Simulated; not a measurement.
# C5H15NSn: results and run times by method

C5H15NSn has 22 atoms, and is taken here with a charge of +1 and with spin multiplicity 2. A run at the PBE0-D4/def2-TZVP level (326 basis functions) finished in 2.6 s, on one NVIDIA H100 GPU and 2 threads of an AMD EPYC 7R13 (Zen 3). Every run below took under ten seconds.

Neighbour distances: Sn–N 2.06 Å, Sn–C 2.15 to 2.16 Å, C–N 1.44 Å, C–H 1.10 to 1.12 Å. Single points, run with an electronic-structure code. Settings: def2-TZVP (326 functions); unrestricted; no search from other starts; core potential. Each one ran with one NVIDIA H100 GPU and 2 threads of an AMD EPYC 7R13 (Zen 3).

| Method | Energy (hartree) | Wall time | Notes |
| --- | --- | --- | --- |
| PBE-D4 | −468.08642 | 2.6 s | started from an earlier run |
| revPBE-D4 | −468.44583 | 3.1 s | started from an earlier run |
| PBE0-D4 | −468.13468 | 2.6 s |  |

No ratio to PBE-D4 is drawn for PBE0-D4, since the runs differ in settings.

The PBE0-D4 run was launched with `dft run in.yaml --threads 2 --pin off --events-out ev --progress --plain --max-ram 22528MiB --backend cuda --devices 0, --max-vram 18GiB`.

Each time is the wall time of a single run on a host shared with other jobs, which makes it rough. Other jobs may have used the GPU too. The times of the program are those of a development build of December 2026. Results belong to these settings; their convergence is not shown here.
